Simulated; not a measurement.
The cost of calculations on C2H5AlO

C2H5AlO (SMILES [CH2+][CH][O][AlH2]) has 9 atoms, and is taken here with a charge of +1 and with spin multiplicity 2. A run at the ωB97/pcseg-2 level (194 basis functions) took 17 s, on 2 threads of an Arm Neoverse V1. Every run below took under a minute.

Neighbour distances include: Al–O 1.67 Å, C–O 1.32 Å, C–C 1.36 Å, Al–H 1.55 Å. Single points, run with an electronic-structure code. Settings: unrestricted. Each run used 2 threads of an Arm Neoverse V1.

Method     Basis                    Energy (hartree)  Wall time  Notes
r²SCAN-D4  def2-SVP (85 functions)  −396.23820        3.6 s      no search from other starts
HF         STO-3G (29 functions)    −390.38226        0.34 s

No cost ratio is given, since the runs differ in settings. ⟨S²⟩ of the unrestricted determinant reaches 0.96, against 0.75 for a pure spin state.

Another geometry was used too. Neighbour distances include: Al–O 1.73 Å, C–O 1.24 Å, C–C 1.64 Å, Al–H 1.60 to 1.61 Å. The geometry need not be a minimum. Single point with forces, run with an electronic-structure code. Settings: pcseg-2 (194 functions); unrestricted. ωB97 took 17 s on 2 threads of an Arm Neoverse V1. Result: energy −396.44916 hartree.

The ωB97/pcseg-2 run was launched with:
    dft run in.yaml --threads 2 --pin off --events-out ev --progress --plain --max-ram 4352MiB

Times are wall-clock times, each measured once on a shared host, where other jobs can slow it. The times of the program are those of a development build of December 2026. Unless noted, its times include a search for a lower state from other starts. The results hold for the settings shown, and need not be converged.
